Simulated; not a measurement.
# Timings for CH4AlOSi: HF and r²SCAN

CH4AlOSi has 8 atoms, and is taken here as neutral and with spin multiplicity 2. A run at the r²SCAN-D4/def2-SVP level (84 basis functions) took 3.0 s, on 2 threads of an Arm Neoverse V1.

Neighbour distances include: Al–Si 2.51 Å, Al–O 1.80 Å, Si–C 1.86 Å, C–O 1.31 Å. Single points, run with an electronic-structure code. Settings: unrestricted. Hardware for each run: 2 threads of an Arm Neoverse V1.

| Method | Basis | Energy (hartree) | Wall time | Notes |
| --- | --- | --- | --- | --- |
| r²SCAN-D4 | def2-SVP (84 functions) | −647.22756 | 3.0 s | no search from other starts |
| HF | STO-3G (32 functions) | −638.13081 | 0.30 s |  |

No ratio is drawn from the two times, since the runs differ in settings. ⟨S²⟩ of the unrestricted determinant reaches 0.90, against 0.75 for a pure spin state.

The r²SCAN-D4/def2-SVP run was launched with `dft run input.yaml --threads 2 --pin off --max-ram 4350MiB --events-out events.jsonl --progress --plain --runs-dir runs`.

Times are wall-clock times, each measured once on a shared host, where other jobs can slow it. The program was a development build of December 2026, and later builds may differ in speed. Unless noted, its times include a search for a lower state from other starts. Results belong to these settings; their convergence is not shown here.
